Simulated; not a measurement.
# CH5O2Y: results and run times by method

CH5O2Y has 9 atoms, and is taken here as neutral and with spin multiplicity 1. A run at the CCSD(T)/def2-SVP level (98 basis functions) finished in 11 s, on 2 threads of an Arm Neoverse V1.

Neighbour distances include: Y–O 2.01 to 2.02 Å, C–O 1.38 Å, Y–H 2.03 Å, O–H 0.96 Å. Single points, computed with an electronic-structure code. Settings: core potential. Each one ran with 2 threads of an Arm Neoverse V1.
- MP2 (def2-TZVPP, 219 functions; 3 frozen orbitals): 3.6 s; energy −229.50634 hartree, correlation energy −0.92342 hartree
- CCSD(T) (def2-SVP, 98 functions; 3 frozen orbitals): 11 s; energy −229.09600 hartree, correlation energy −0.75345 hartree

No ratio is drawn from the two times, since the runs differ in settings.

The CCSD(T)/def2-SVP run was launched with `dft run input.yaml --threads 2 --pin off --max-ram 5220MiB --events-out events.jsonl --progress --plain --runs-dir runs`.

Each time is the wall time of a single run on a host shared with other jobs, which makes it rough. The times of the program are those of a development build of December 2026. Unless noted, its times include a search for a lower state from other starts. Results belong to these settings; their convergence is not shown here.
